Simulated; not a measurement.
# How long does r²SCAN take for K3BAs2?

The system is a crystal of composition K3BAs2. A relaxation of cell and atoms at the r²SCAN+rVV10 level (6 atoms, 6×6×4 k mesh) took 90 s, on 2 threads of an Arm Neoverse V1. Every run below took under five minutes.

Starting cell: 6 atoms, space group P-3m1, edges of 4.839, 4.839 and 7.080 Å, angles of 90°, 90° and 120°, 23.93 Å³ per atom. Relaxation of cell and atoms, run with an electronic-structure code. Further output: fields on a grid. Settings: plane waves to 500 eV with PAW; a 6×6×4 k mesh; no spin polarisation. r²SCAN+rVV10 took 90 s on 2 threads of an Arm Neoverse V1. Result: relaxed volume 25.03 Å³/atom, no gap.

Starting cell: 6 atoms, space group P-3m1, edges of 5.151, 5.151 and 8.386 Å, angles of 90°, 90° and 120°, 32.11 Å³ per atom. Relaxation of cell and atoms, computed with an electronic-structure code. Settings: plane waves to 420 eV with PAW; a 6×6×4 k mesh; no spin polarisation. PBEsol took 73 s on 2 threads of an Arm Neoverse V1. Result: relaxed volume 23.93 Å³/atom, no gap.

The r²SCAN+rVV10 run was launched with `dft run input.yaml --threads 2 --pin off --max-ram 2211MiB --backend cpu --events-out ev --progress --plain --runs-dir out`.

Each time is the wall time of a single run on a shared host, where other jobs can slow it. The times of the program are those of a development build of December 2026. Results belong to these settings; their convergence is not shown here.
